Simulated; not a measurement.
# Cd32PTe31 at 2 levels of theory: results, times and hardware

The system is a supercell of composition Cd32PTe31. A run at the HSE06 level (64 atoms, 1×1×1 shifted k mesh) finished in 7.5 min, on one NVIDIA GB300 GPU and 8 threads of an Arm Neoverse V2. Every run below took under ten minutes.

Cell: 64 atoms, edges of 12.979 Å, angles of 90°, 34.16 Å³ per atom. Single point with forces, populations and analysis of states, run with an electronic-structure code. Settings: plane waves to 420 eV with PAW; a 1×1×1 shifted k mesh; spin-polarised; symmetry off. HSE06 took 7.5 min on one NVIDIA GB300 GPU and 8 threads of an Arm Neoverse V2. Result: largest force 0.135 eV/Å.

At one k point in this cell, the results of HSE06 may be off.

Starting cell: 64 atoms, edges of 12.979 Å, angles of 90°, 34.16 Å³ per atom. Its atoms' positions may differ from those above. Relaxation of the atoms, computed with an electronic-structure code. Further output: populations. Settings: plane waves to 420 eV with PAW; a 1×1×1 shifted k mesh; spin-polarised; symmetry off. PBEsol took 24 s on one NVIDIA GB300 GPU and 8 threads of an Arm Neoverse V2. Result: no gap, net moment 0.05 μB.

The HSE06 run was launched with `dft run in.yaml --threads 8 --pin off --max-ram 118750MiB --runs-dir r --events-out ev --progress --plain --backend cuda --devices 0,`.

Times are wall-clock times, each measured once on a host shared with other jobs, which makes it rough. Other jobs may have used the GPU too. The times of the program are those of a development build of December 2026. With spin, its times can include a search for a lower state. The 1×1×1 mesh is coarse, and a denser one would cost more. Some runs may not have reached the lowest state. Results belong to these settings; their convergence is not shown here.
